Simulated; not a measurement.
# Timings for C4H2Mg: HF and r²SCAN

C4H2Mg has 7 atoms, and is taken here as neutral and with spin multiplicity 1. A run at the r²SCAN-D4/def2-SVP level (84 basis functions) took 2.1 s, on 1 thread of an Intel Xeon 6975P-C (Granite Rapids). Every run below took under ten seconds.

Neighbour distances: Mg–C 2.09 to 2.35 Å, C–C 1.29 to 1.48 Å, C–H 1.07 to 1.08 Å. Single points, run with an electronic-structure code. Each run used 1 thread of an Intel Xeon 6975P-C (Granite Rapids).
- r²SCAN-D4 (def2-SVP, 84 functions; no search from other starts): 2.1 s; energy −353.21298 hartree
- HF (STO-3G, 31 functions): 0.26 s; energy −347.59810 hartree

No cost ratio is given, since the runs differ in settings.

The r²SCAN-D4/def2-SVP run was launched with `dft run input.yaml --threads 1 --pin off --max-ram 2610MiB --events-out events.jsonl --progress --plain --runs-dir runs`.

Each time is the wall time of a single run on a shared host, where other jobs can slow it. The program was a development build of December 2026, and later builds may differ in speed. Unless noted, its times include a search for a lower state from other starts. Results belong to these settings; their convergence is not shown here.
